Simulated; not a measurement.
The cost of calculations on Ga3H3S3Cl6

Ga3H3S3Cl6 has 15 atoms, and is taken here with a charge of +1 and with spin multiplicity 2. A run at the PBE0-D4/def2-TZVP level (495 basis functions) took 17 s, on one NVIDIA H100 GPU and 2 threads of an AMD EPYC 7R13 (Zen 3). Every run below took under a minute.

Neighbour distances: Ga–Cl 2.15 to 2.17 Å, Ga–S 2.38 to 2.39 Å, S–H 1.36 Å. Single points, computed with an electronic-structure code. Settings: def2-TZVP (495 functions); unrestricted; no search from other starts; density fitting. Each run used one NVIDIA H100 GPU and 2 threads of an AMD EPYC 7R13 (Zen 3).

Method      Energy (hartree)  Wall time  Notes
PBE-D4      −9729.96511       8.5 s      started from an earlier run
PBE0-D4     −9730.37432       17 s
r²SCAN0-D4  −9732.03530       23 s       started from an earlier run

No ratio to PBE-D4 is drawn for PBE0-D4 or r²SCAN0-D4, because of different settings or a start from an earlier run.

The PBE0-D4 run was launched with:
    dft run in.yaml --threads 2 --pin off --events-out ev --progress --plain --max-ram 32768MiB --backend cuda --devices 0, --max-vram 18GiB

Times are wall-clock times, each measured once on a host shared with other jobs, which makes it rough. Other jobs may have used the GPU too. The times of the program are those of a development build of December 2026. Results belong to these settings; their convergence is not shown here.
